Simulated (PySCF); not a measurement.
# C7H9FO at 2 levels of theory: results, times and hardware

C7H9FO (SMILES C#CC(F)C(=C)COC) has 18 atoms, and is taken here as neutral and with spin multiplicity 1. An NMR calculation at the PBE0/pcSseg-1 level (198 basis functions) took 41 s in PySCF, on 1 thread of an Arm Neoverse V2. Every run below took under a minute.

Neighbour distances: C–F 1.38 Å, C–O 1.40 to 1.41 Å, C–C 1.20 to 1.51 Å, C–H 1.05 to 1.10 Å. NMR calculations, computed with PySCF 2.14.0 (with in-house routines). Settings: density fitting. Each one ran with 1 thread of an Arm Neoverse V2.

| Method | Basis | Mean C shielding (ppm) | Mean H shielding (ppm) | HOMO–LUMO gap (eV) | Wall time | Notes |
| --- | --- | --- | --- | --- | --- | --- |
| OLYP | pcseg-1 (171 functions) | 100.8 | 27.46 | 4.91 | 21 s | continuum solvent, chloroform |
| PBE0 | pcSseg-1 (198 functions) | 92.2 | 27.45 | 7.51 | 41 s | also field gradients and fields on a grid |

No ratio is drawn from the two times, since the runs differ in settings.

Times are wall-clock times, each measured once on a host shared with other jobs, which makes it rough. The results hold for the settings shown, and need not be converged.
